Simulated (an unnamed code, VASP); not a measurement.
# Mg6Sn2Si: PBEsol and r²SCAN

The system is a crystal of composition Mg6Sn2Si. A relaxation of cell and atoms at the r²SCAN+rVV10 level (9 atoms, 8×8×8 k mesh) needed 3.7 min in the unnamed code, on 4 threads of an Intel Xeon at 2.7 GHz.

Starting cell: 9 atoms, space group I4mm, edges of 11.389 Å, angles of 157.6°, 157.6° and 32°, 23.91 Å³ per atom. Relaxation of cell and atoms, run with the unnamed code. Settings: plane waves to 500 eV with PAW; an 8×8×8 k mesh; no spin polarisation. r²SCAN+rVV10 took 3.7 min on 4 threads of an Intel Xeon at 2.7 GHz. Result: relaxed volume 24.22 Å³/atom, no gap.

The cell is the same as at the start above. Single point with forces, stress and fields on a grid, computed with VASP 6.6.1. Settings: plane waves to 520 eV with PAW (Mg, Si, Sn_d); a 6×6×6 k mesh; no spin polarisation; PBEsol. Result: no gap, pressure −0.1 GPa, largest force 0.005 eV/Å.

A busy host probably lengthened the run of PBEsol.

The r²SCAN+rVV10 run was launched with `dft run input.yaml --threads 4 --pin off --max-ram 4608MiB --backend cpu --events-out ev --progress --plain --runs-dir out`.

Times are wall-clock times, each measured once on a shared host, where other jobs can slow it. The unnamed code was a development build of December 2026, and later builds may differ in speed. The results hold for the settings shown, and need not be converged.
